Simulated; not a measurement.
# B3F3: results and run times by method

B3F3 has 6 atoms, and is taken here as neutral and with spin multiplicity 3, which need not be its ground state. A run at the CCSD(T)/def2-TZVPP level (186 basis functions) needed 53 s, on 4 threads of an Intel Xeon Platinum 8259CL (Cascade Lake), building on an earlier run. Every run below took under a minute.

Neighbour distances: B–F 1.30 to 1.33 Å, B–B 1.62 to 1.88 Å. Single points, run with an electronic-structure code. Settings: unrestricted; no search from other starts. Each one ran with 4 threads of an Intel Xeon Platinum 8259CL (Cascade Lake).

| Method | Basis | Energy (hartree) | Correlation energy (hartree) | Wall time | Notes |
| --- | --- | --- | --- | --- | --- |
| PBE-D4 | def2-TZVP (186 functions) | −373.87361 | – | 1.8 s | started from an earlier run |
| revPBE-D4 | def2-TZVP (186 functions) | −374.15740 | – | 1.9 s | started from an earlier run |
| r²SCAN-D4 | def2-TZVP (186 functions) | −374.10119 | – | 3.8 s | started from an earlier run |
| HF | STO-3G (30 functions) | −367.22342 | – | 0.15 s |  |
| PBE0-D4 | def2-TZVP (186 functions) | −373.88000 | – | 3.0 s | started from an earlier run |
| B2PLYP | def2-TZVP (186 functions) | −374.03095 | – | 4.1 s | 6 frozen orbitals; started from an earlier run |
| MP2 | def2-TZVP (186 functions) | −373.55060 | −0.98532 | 2.7 s | 6 frozen orbitals; started from an earlier run |
| CCSD(T) | def2-TZVPP (186 functions) | −373.60285 | −1.03757 | 53 s | 6 frozen orbitals; started from an earlier run |

No ratio to PBE-D4/def2-TZVP is drawn for the higher levels, because of different settings or a start from an earlier run.

The CCSD(T)/def2-TZVPP run was launched with `dft run in.yaml --threads 4 --pin off --events-out ev --progress --plain --max-ram 8704MiB`.

Each time is the wall time of a single run on a shared host, where other jobs can slow it. The program was a development build of December 2026, and later builds may differ in speed. Results belong to these settings; their convergence is not shown here.
